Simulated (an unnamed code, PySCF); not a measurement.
# The cost of calculations on B2N2H4Cl4

B2N2H4Cl4 has 12 atoms, and is taken here as neutral and with spin multiplicity 1. An NMR calculation at the PBE0/pcSseg-1 level (184 basis functions) took 29 s in PySCF, on 1 thread of an Arm Neoverse V2.

Neighbour distances: B–Cl 1.82 Å, B–N 1.59 Å, N–H 1.02 Å. NMR calculations, run with PySCF 2.14.0 (with in-house routines). Settings: pcSseg-1 (184 functions); density fitting. Hardware for each run: 1 thread of an Arm Neoverse V2.
- KT2: 28 s; mean H shielding 28.62 ppm, HOMO–LUMO gap 6.92 eV
- PBE0 (also field gradients and fields on a grid): 29 s; mean H shielding 28.70 ppm, HOMO–LUMO gap 9.21 eV

No cost ratio is given, since the runs differ in settings.

Another geometry was used too. Neighbour distances: B–Cl 1.81 Å, B–N 1.60 Å, N–H 1.02 Å. Single points with forces, run with the unnamed code. Hardware for each run: 1 thread of an Intel Xeon at 2.7 GHz.
- r²SCAN (cc-pVDZ, 148 functions): energy −2002.53611 hartree, HOMO–LUMO gap 7.77 eV
- CAM-B3LYP (def2-SVPD, 220 functions): energy −2002.02971 hartree, HOMO–LUMO gap 10.34 eV

The CAM-B3LYP/def2-SVPD run was launched with `dft run molecule.yaml --threads 1 --pin off --max-ram 3480MiB --events-out events.jsonl --progress --plain --runs-dir runs`.

Each time is the wall time of a single run on a host shared with other jobs, which makes it rough. The unnamed code was a development build of December 2026. The results hold for the settings shown, and need not be converged.
